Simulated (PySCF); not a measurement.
# The cost of calculations on C20H27OP

C20H27OP (SMILES CCCCCCCCP(=O)(c1ccccc1)c1ccccc1) has 49 atoms, and is taken here as neutral and with spin multiplicity 1. An NMR calculation at the PBE0/pcSseg-2 level (1177 basis functions) took 2.4 min in PySCF, on 4 threads of an AMD EPYC 9B14.

Neighbour distances: P–O 1.50 Å, C–P 1.82 to 1.83 Å, C–C 1.39 to 1.53 Å, C–H 1.09 to 1.11 Å. NMR calculations, run with PySCF 2.14.0 (with in-house routines). Settings: pcSseg-2 (1177 functions); density fitting. Each run used 4 threads of an AMD EPYC 9B14.
- KT3: 63 s; mean C shielding 91.3 ppm, mean H shielding 27.69 ppm, HOMO–LUMO gap 4.26 eV
- PBE0: 2.4 min; mean C shielding 87.3 ppm, mean H shielding 27.51 ppm, HOMO–LUMO gap 6.19 eV

No cost ratio is given, since the runs differ in settings.

Times are wall-clock times, each measured once on a host shared with other jobs, which makes it rough. The results hold for the settings shown, and need not be converged.
